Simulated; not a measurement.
The cost of calculations on CMg

CMg has 2 atoms, and is taken here with a charge of +1 and with spin multiplicity 2. A run at the B2PLYP/def2-QZVPP level (120 basis functions) needed 20 s, on 1 thread of an Arm Neoverse V2. Every run below took under a minute.

Neighbour distances: Mg–C 2.09 Å. Single points, computed with an electronic-structure code. Settings: def2-QZVPP (120 functions); unrestricted. Hardware for each run: 1 thread of an Arm Neoverse V2.

Method   Energy (hartree)  Wall time  Notes
BLYP     −237.70678        16 s
PBE      −237.52464        16 s
B97M-V   −237.65546        45 s
r²SCAN   −237.65192        45 s
HF       −237.06968        9.0 s
B3LYP    −237.72113        12 s
PBE0     −237.54296        8.5 s
ωB97M-V  −237.66998        36 s
B2PLYP   −237.55251        20 s       6 frozen orbitals

No ratio to PBE is drawn for the higher levels, because of searches for a lower state. ⟨S²⟩ of the unrestricted determinant reaches 1.55, against 0.75 for a pure spin state.

The B2PLYP run was launched with:
    dft run in.yaml --threads 1 --pin off --events-out ev --progress --plain --max-ram 2393MiB

Each time is the wall time of a single run on a shared host, where other jobs can slow it. The program was a development build of December 2026, and later builds may differ in speed. Unless noted, its times include a search for a lower state from other starts. Results belong to these settings; their convergence is not shown here.
